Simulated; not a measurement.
Timings for C10H22FeO4: PBE, HSE06 and more

C10H22FeO4 has 37 atoms, and is taken here with a charge of −1 and with spin multiplicity 4, which need not be its ground state. A run at the HSE06-D4/def2-TZVP level (611 basis functions) finished in 21 s, on one NVIDIA H100 GPU and 2 threads of an AMD EPYC 7R13 (Zen 3), building on an earlier run. Every run below took under a minute.

Neighbour distances: Fe–O 1.85 to 2.16 Å, C–O 1.40 to 1.43 Å, C–C 1.53 to 1.54 Å, C–H 1.10 to 1.11 Å. Single points, run with an electronic-structure code. Settings: def2-TZVP (611 functions); unrestricted; no search from other starts; density fitting. Each one ran with one NVIDIA H100 GPU and 2 threads of an AMD EPYC 7R13 (Zen 3).

Method     Energy (hartree)  Wall time  Notes
BLYP-D4    −1959.09960       17 s       started from an earlier run
PBE-D4     −1958.17335       14 s       started from an earlier run
r²SCAN-D4  −1958.84275       20 s       started from an earlier run
HSE06-D4   −1958.17772       21 s       started from an earlier run
LC-ωPBE    −1958.60923       20 s       started from an earlier run
PBE0-D4    −1958.22428       27 s

No ratio to PBE-D4 is drawn for the higher levels, because of different settings or a start from an earlier run. The highest filled level lies above zero in at least one run, where the extra charge is then held only by the finite basis. ⟨S²⟩ of the unrestricted determinant reaches 3.91, against 3.75 for a pure spin state.

The HSE06-D4 run was launched with:
    dft run in.yaml --threads 2 --pin off --events-out ev --progress --plain --max-ram 32768MiB --backend cuda --devices 0, --max-vram 18GiB

Each time is the wall time of a single run on a host shared with other jobs, which makes it rough. Other jobs may have used the GPU too. The program was a development build of December 2026, and later builds may differ in speed. Results belong to these settings; their convergence is not shown here.
